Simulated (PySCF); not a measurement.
# How long does PBE0 take for C2H10BNOSi?

C2H10BNOSi (SMILES CN(C)BO[SiH3]) has 16 atoms, and is taken here as neutral and with spin multiplicity 1. An NMR calculation at the PBE0/pcSseg-1 level (159 basis functions) finished in 17 s in PySCF, on 1 thread of an Arm Neoverse V2.

Neighbour distances include: Si–O 1.66 Å, C–N 1.44 Å, B–O 1.37 Å, B–N 1.40 Å. TDDFT calculation with polarisability, run with PySCF 2.14.0 (with in-house routines). Settings: def2-SVPD (207 functions); density fitting; continuum solvent, cyclohexane. ωB97X-D (6 singlets) took 35 s on 1 thread of an Arm Neoverse V2. Result: lowest singlet excitation 6.63 eV, HOMO–LUMO gap 10.58 eV.

The geometry is the same as above. NMR calculation, computed with PySCF 2.14.0 (with in-house routines). Settings: pcSseg-1 (159 functions); density fitting; continuum solvent, dichloromethane. PBE0 took 17 s on 1 thread of an Arm Neoverse V2. Result: mean C shielding 147.3 ppm, mean H shielding 27.70 ppm, HOMO–LUMO gap 7.43 eV.

Times are wall-clock times, each measured once on a shared host, where other jobs can slow it. Results belong to these settings; their convergence is not shown here.
